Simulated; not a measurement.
# C7H4BN: results and run times by method

C7H4BN (SMILES C#CC1=CC=C(C#N)B1) has 13 atoms, and is taken here as neutral and with spin multiplicity 1. A run at the CCSD(T)/def2-SVP level (146 basis functions) took 1.8 min, on 2 threads of an Intel Xeon at 2.5 GHz (Skylake/Cascade Lake). Every run below took under five minutes.

Neighbour distances include: C–N 1.16 Å, C–C 1.22 to 1.48 Å, B–C 1.58 to 1.60 Å, C–H 1.07 to 1.09 Å. Single points, computed with an electronic-structure code. Hardware for each run: 2 threads of an Intel Xeon at 2.5 GHz (Skylake/Cascade Lake).

| Method | Basis | Energy (hartree) | Correlation energy (hartree) | Wall time | Notes |
| --- | --- | --- | --- | --- | --- |
| MP2 | def2-TZVPP (335 functions) | −347.87158 | −1.32978 | 44 s | 9 frozen orbitals |
| CCSD(T) | def2-SVP (146 functions) | −347.35610 | −1.20001 | 1.8 min | 9 frozen orbitals |

No ratio is drawn from the two times, since the runs differ in settings.

Another geometry was used too. Neighbour distances include: C–N 1.15 Å, C–C 1.20 to 1.46 Å, B–C 1.58 to 1.59 Å, C–H 1.05 to 1.08 Å. Single point, computed with an electronic-structure code. Settings: def2-SVP (146 functions); no search from other starts. r²SCAN-D4 took 6.0 s on 2 threads of an Intel Xeon at 2.5 GHz (Skylake/Cascade Lake). Result: energy −348.14090 hartree, HOMO–LUMO gap 1.30 eV.

The CCSD(T)/def2-SVP run was launched with `dft run input.yaml --threads 2 --pin off --max-ram 5220MiB --events-out events.jsonl --progress --plain --runs-dir runs`.

Each time is the wall time of a single run on a host shared with other jobs, which makes it rough. The times of the program are those of a development build of December 2026. Unless noted, its times include a search for a lower state from other starts. Results belong to these settings; their convergence is not shown here.
